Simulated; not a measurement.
# Timings for C2H5AlLi: HF and r²SCAN

C2H5AlLi (SMILES [Li][CH](C)[AlH+]) has 9 atoms, and is taken here with a charge of +1 and with spin multiplicity 1. A run at the r²SCAN-D4/def2-SVP level (80 basis functions) finished in 2.4 s, on 1 thread of an Arm Neoverse V2. Every run below took under ten seconds.

Neighbour distances include: Al–C 1.92 Å, C–C 1.56 Å, Li–C 2.04 Å, Al–H 1.56 Å. Single points, computed with an electronic-structure code. Each run used 1 thread of an Arm Neoverse V2.

| Method | Basis | Energy (hartree) | Wall time | Notes |
| --- | --- | --- | --- | --- |
| r²SCAN-D4 | def2-SVP (80 functions) | −328.66670 | 2.4 s | no search from other starts |
| HF | STO-3G (29 functions) | −323.89538 | 0.14 s |  |

No cost ratio is given, since the runs differ in settings.

The r²SCAN-D4/def2-SVP run was launched with `dft run input.yaml --threads 1 --pin off --max-ram 2610MiB --events-out events.jsonl --progress --plain --runs-dir runs`.

Each time is the wall time of a single run on a host shared with other jobs, which makes it rough. The times of the program are those of a development build of December 2026. Unless noted, its times include a search for a lower state from other starts. Results belong to these settings; their convergence is not shown here.
